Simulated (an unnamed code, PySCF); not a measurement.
# C3H4F3N at 4 levels of theory: results, times and hardware

C3H4F3N (SMILES CC(=N)C(F)(F)F) has 11 atoms, and is taken here as neutral and with spin multiplicity 1. A run at the CCSD(T)/def2-SVP level (118 basis functions) finished in 22 s in the unnamed code, on 2 threads of an Intel Xeon Platinum 8259CL (Cascade Lake).

Neighbour distances include: C–F 1.33 Å, C–N 1.26 Å, C–C 1.49 to 1.53 Å, N–H 1.03 Å. Single points, computed with the unnamed code. Each run used 2 threads of an Intel Xeon Platinum 8259CL (Cascade Lake).

| Method | Basis | Energy (hartree) | Correlation energy (hartree) | Wall time | Notes |
| --- | --- | --- | --- | --- | --- |
| MP2 | def2-TZVPP (273 functions) | −470.32615 | −1.42922 | 10 s | 7 frozen orbitals |
| CCSD(T) | def2-SVP (118 functions) | −469.50815 | −1.18022 | 22 s | 7 frozen orbitals |

No cost ratio is given, since the runs differ in settings.

Another geometry was used too. Neighbour distances include: C–F 1.33 to 1.35 Å, C–N 1.25 Å, C–C 1.49 to 1.53 Å, N–H 1.02 Å. TDDFT calculation with polarisability and fields on a grid, run with PySCF 2.14.0 (with in-house routines). Settings: def2-SVPD (181 functions); density fitting; PBE0 (6 singlets and 2 triplets). Result: lowest singlet excitation 5.16 eV, HOMO–LUMO gap 7.25 eV.

Another geometry was used too. Neighbour distances include: C–F 1.34 Å, C–N 1.25 Å, C–C 1.49 to 1.54 Å, N–H 1.02 Å. Single point, computed with the unnamed code. Settings: def2-SVP (118 functions); no search from other starts. r²SCAN-D4 took 2.3 s on 2 threads of an Intel Xeon Platinum 8259CL (Cascade Lake). Result: energy −470.42200 hartree.

The CCSD(T)/def2-SVP run was launched with `dft run input.yaml --threads 2 --pin off --max-ram 4350MiB --events-out events.jsonl --progress --plain --runs-dir runs`.

Each time is the wall time of a single run on a host shared with other jobs, which makes it rough. The unnamed code was a development build of December 2026, and later builds may differ in speed. Unless noted, its times include a search for a lower state from other starts. Results belong to these settings; their convergence is not shown here.
